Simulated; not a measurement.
# C7H5NO: results and run times by method

C7H5NO (SMILES C#Cc1coc(C=C)n1) has 14 atoms, and is taken here as neutral and with spin multiplicity 1. A run at the CCSD(T)/def2-SVP level (151 basis functions) needed 2.0 min, on 2 threads of an Arm Neoverse V1. Every run below took under five minutes.

Neighbour distances: C–O 1.35 to 1.37 Å, C–N 1.30 to 1.39 Å, C–C 1.21 to 1.45 Å, C–H 1.07 to 1.09 Å. Single points, run with an electronic-structure code. Each one ran with 2 threads of an Arm Neoverse V1.

| Method | Basis | Energy (hartree) | Correlation energy (hartree) | Wall time | Notes |
| --- | --- | --- | --- | --- | --- |
| MP2 | def2-TZVPP (349 functions) | −398.84798 | −1.50455 | 27 s | 9 frozen orbitals |
| CCSD(T) | def2-SVP (151 functions) | −398.22214 | −1.32956 | 2.0 min | 9 frozen orbitals |

No ratio is drawn from the two times, since the runs differ in settings.

Another geometry was used too. Neighbour distances: C–O 1.35 Å, C–N 1.30 to 1.37 Å, C–C 1.20 to 1.44 Å, C–H 1.05 to 1.08 Å. Single point, run with an electronic-structure code. Settings: def2-SVP (151 functions); no search from other starts. r²SCAN-D4 took 4.8 s on 2 threads of an Arm Neoverse V1. Result: energy −399.10179 hartree, HOMO–LUMO gap 3.69 eV.

The CCSD(T)/def2-SVP run was launched with `dft run input.yaml --threads 2 --pin off --max-ram 5220MiB --events-out events.jsonl --progress --plain --runs-dir runs`.

Times are wall-clock times, each measured once on a host shared with other jobs, which makes it rough. The times of the program are those of a development build of December 2026. Unless noted, its times include a search for a lower state from other starts. The results hold for the settings shown, and need not be converged.
